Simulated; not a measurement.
# Timings for In6Al6As6P6: PBEsol and HSE06

The system is an interface cell of composition In6Al6As6P6. A run at the HSE06 level (24 atoms, 4×4×1 k mesh) took 43 s, on one NVIDIA H100 GPU and 4 threads of an AMD EPYC 7R13 (Zen 3).

Cell: 24 atoms, edges of 4.156, 4.156 and 33.970 Å, angles of 90°. Single point with forces, populations and analysis of states, run with an electronic-structure code. Settings: plane waves to 420 eV with PAW; a 4×4×1 k mesh; no spin polarisation. HSE06 took 43 s on one NVIDIA H100 GPU and 4 threads of an AMD EPYC 7R13 (Zen 3). Result: gap 1.74 eV, largest force 0.030 eV/Å.

Another structure of this composition, at the start: 24 atoms, edges of 4.156, 4.156 and 34.198 Å, angles of 90°. Relaxation of the atoms and part of the cell, computed with an electronic-structure code. Further output: populations and fields on a grid. Settings: plane waves to 420 eV with PAW; a 6×6×1 k mesh; no spin polarisation. PBEsol took 16 s on one NVIDIA H100 GPU and 4 threads of an AMD EPYC 7R13 (Zen 3). Result: gap 0.91 eV.

The HSE06 run was launched with `dft run in.yaml --threads 4 --pin off --max-ram 61750MiB --runs-dir r --events-out ev --progress --plain --backend cuda --devices 0, --max-vram 37GiB`.

Each time is the wall time of a single run on a shared host, where other jobs can slow it. Other jobs may have used the GPU too. The times of the program are those of a development build of December 2026. Gaps lie between the cell's highest filled and lowest empty level on the k mesh. The results hold for the settings shown, and need not be converged.
